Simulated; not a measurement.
# How long does HSE06 take for TlO4Cl?

The system is a crystal of composition TlO4Cl. A run at the HSE06 level (6 atoms, 2×2×2 k mesh) finished in 42 s, on 2 threads of an Arm Neoverse N1.

Starting cell: 6 atoms, space group F-43m, edges of 5.381 Å, angles of 60°, 18.36 Å³ per atom. Relaxations of the atoms, run with an electronic-structure code. Settings: no spin polarisation.

| Method | Basis | k mesh | Gap (eV) | Wall time | Hardware | Notes |
| --- | --- | --- | --- | --- | --- | --- |
| PBE-D3(BJ) | PAW, 420 eV | 6×6×6 | 4.72 | 30 s | 1 thread, Arm Neoverse V1 |  |
| r²SCAN | PAW, 500 eV | 8×8×8 | 5.25 | 1.9 min | 1 thread, Arm Neoverse V2 | also populations, fields on a grid and field gradients |

No cost ratio is given, since the runs differ in hardware and settings.

Another cell: 6 atoms, space group F-43m, edges of 5.422 Å, angles of 60°, 18.79 Å³ per atom. Single point with forces, stress, DOS, Bader charges, populations and fields on a grid, run with an electronic-structure code. Settings: plane waves to 420 eV with PAW; a 2×2×2 k mesh; no spin polarisation. HSE06 took 42 s on 2 threads of an Arm Neoverse N1. Result: gap 3.09 eV, pressure −15.2 GPa, largest force 6.020 eV/Å.

The forces show that the atoms are well away from equilibrium.

The HSE06 run was launched with `dft run input.yaml --threads 2 --pin off --max-ram 5120MiB --backend cpu --events-out ev --progress --plain --runs-dir out`.

Times are wall-clock times, each measured once on a host shared with other jobs, which makes it rough. The program was a development build of December 2026, and later builds may differ in speed. Gaps are read on the k mesh, which can miss the band edges. The 2×2×2 mesh is coarse, and a denser one would cost more. Results belong to these settings; their convergence is not shown here.
